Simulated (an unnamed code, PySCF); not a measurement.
# C3H12GaNO: results and run times by method

C3H12GaNO has 18 atoms, and is taken here as neutral and with spin multiplicity 1.

Neighbour distances include: Ga–O 2.13 Å, Ga–N 2.23 Å, Ga–C 1.99 Å, C–O 1.41 to 1.47 Å. Single points, computed with the unnamed code. Each run used 4 threads of an Arm Neoverse V1.

| Method | Basis | Energy (hartree) | Wall time | Notes |
| --- | --- | --- | --- | --- |
| r²SCAN-D4 | def2-SVP (162 functions) | −2175.75187 | 2.4 s | no search from other starts |
| HF | STO-3G (55 functions) | −2147.65903 | 0.30 s |  |

No cost ratio is given, since the runs differ in settings.

Another geometry was used too. Neighbour distances include: Ga–O 2.13 Å, Ga–N 2.22 Å, Ga–C 2.00 Å, C–O 1.41 to 1.46 Å. NMR calculation with field gradients, run with PySCF 2.14.0 (with in-house routines). Settings: pcSseg-1 (186 functions); density fitting; PBE0. Result: mean C shielding 133.2 ppm, mean H shielding 29.18 ppm, HOMO–LUMO gap 7.35 eV.

The r²SCAN-D4/def2-SVP run was launched with `dft run input.yaml --threads 4 --pin off --max-ram 7830MiB --events-out events.jsonl --progress --plain --runs-dir runs`.

Each time is the wall time of a single run on a host shared with other jobs, which makes it rough. The unnamed code was a development build of December 2026, and later builds may differ in speed. Unless noted, its times include a search for a lower state from other starts. Results belong to these settings; their convergence is not shown here.
